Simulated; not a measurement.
# RbBi3 at 2 levels of theory: results, times and hardware

The system is a crystal of composition RbBi3. A run at the r²SCAN level (4 atoms, 12×12×14 k mesh) took 95 s, on 1 thread of an AMD EPYC 9R45 (Zen 5). Every run below took under five minutes.

Cell: 4 atoms, space group P6/mmm, edges of 6.860, 6.860 and 3.437 Å, angles of 90°, 90° and 120°, 35.02 Å³ per atom. Single points with forces and stress, computed with an electronic-structure code. Settings: no spin polarisation. Each one ran with 1 thread of an AMD EPYC 9R45 (Zen 5).
- PBE (plane waves to 420 eV with PAW; 3×3×6 mesh): 1.6 s; no gap, pressure 0.0 GPa
- r²SCAN (plane waves to 500 eV with PAW; 12×12×14 mesh; also bands on a path, DOS, Bader charges, populations and fields on a grid): 95 s; no gap, pressure −0.8 GPa

No cost ratio is given, since the runs differ in settings.

The r²SCAN run was launched with `dft run input.yaml --threads 1 --pin off --max-ram 3072MiB --backend cpu --events-out ev --progress --plain --runs-dir out`.

Times are wall-clock times, each measured once on a shared host, where other jobs can slow it. The times of the program are those of a development build of December 2026. Results belong to these settings; their convergence is not shown here.
